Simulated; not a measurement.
LiBH2SeO2 at 2 levels of theory: results, times and hardware

LiBH2SeO2 has 7 atoms, and is taken here as neutral and with spin multiplicity 1. A run at the r²SCAN-D4/def2-SVP level (93 basis functions) needed 2.0 s, on 1 thread of an Intel Xeon Platinum 8488C (Sapphire Rapids).

Neighbour distances include: Se–O 1.95 Å, B–Se 2.10 Å, Li–Se 3.05 Å, B–O 1.25 Å. Single points, run with an electronic-structure code. Each one ran with 1 thread of an Intel Xeon Platinum 8488C (Sapphire Rapids).

Method     Basis                    Energy (hartree)  Wall time  Notes
r²SCAN-D4  def2-SVP (93 functions)  −2585.16299       2.0 s      no search from other starts
HF         STO-3G (40 functions)    −2554.26970       0.30 s

No cost ratio is given, since the runs differ in settings.

The r²SCAN-D4/def2-SVP run was launched with:
    dft run input.yaml --threads 1 --pin off --max-ram 2610MiB --events-out events.jsonl --progress --plain --runs-dir runs

Times are wall-clock times, each measured once on a host shared with other jobs, which makes it rough. The program was a development build of December 2026, and later builds may differ in speed. Unless noted, its times include a search for a lower state from other starts. The results hold for the settings shown, and need not be converged.
